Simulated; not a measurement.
# Timings for C2H7AlSSi: PBE, CCSD(T) and more

C2H7AlSSi has 12 atoms, and is taken here as neutral and with spin multiplicity 1. A run at the CCSD(T)/def2-TZVPP level (286 basis functions) needed 3.0 min, on 4 threads of an Arm Neoverse V2. Every run below took under five minutes.

Neighbour distances include: Al–S 2.42 Å, Al–Si 2.43 Å, C–S 1.83 Å, Al–C 1.92 to 1.94 Å. Single points, computed with an electronic-structure code. Each run used 4 threads of an Arm Neoverse V2.

| Method | Basis | Energy (hartree) | Correlation energy (hartree) | HOMO–LUMO gap (eV) | Dipole (D) | Wall time | Notes |
| --- | --- | --- | --- | --- | --- | --- | --- |
| PBE-D4 | def2-TZVPP (286 functions) | −1009.98434 | – | 3.22 | 0.85 | 2.9 s | also forces |
| r²SCAN-D4 | def2-TZVPP (286 functions) | −1010.41540 | – | 3.59 | 0.87 | 6.0 s | also forces |
| PBE0-D4 | def2-TZVPP (286 functions) | −1010.07891 | – | 4.99 | – | 4.0 s |  |
| ωB97M-V | def2-TZVPP (286 functions) | −1010.42994 | – | 8.72 | 0.95 | 15 s | also forces |
| ωB97X-V | def2-TZVPP (286 functions) | −1010.37152 | – | 9.09 | – | 10 s |  |
| B2PLYP | def2-TZVPP (286 functions) | −1010.09436 | – | – | – | 7.0 s | 17 frozen orbitals |
| MP2 | def2-QZVPP (534 functions) | −1008.98955 | −0.77685 | – | – | 31 s | 17 frozen orbitals |
| CCSD(T) | def2-TZVPP (286 functions) | −1009.00438 | −0.82212 | – | – | 3.0 min | 17 frozen orbitals |

On like hardware and at like settings, r²SCAN-D4/def2-TZVPP took about 2.1 times as long as PBE-D4/def2-TZVPP, and ωB97M-V/def2-TZVPP about 5.2 times. No ratio to PBE-D4/def2-TZVPP is drawn for the other higher levels, since the runs differ in settings.

The CCSD(T)/def2-TZVPP run was launched with `dft run in.yaml --threads 4 --pin off --events-out ev --progress --plain --max-ram 10444MiB`.

Times are wall-clock times, each measured once on a shared host, where other jobs can slow it. The program was a development build of December 2026, and later builds may differ in speed. Unless noted, its times include a search for a lower state from other starts. The results hold for the settings shown, and need not be converged.
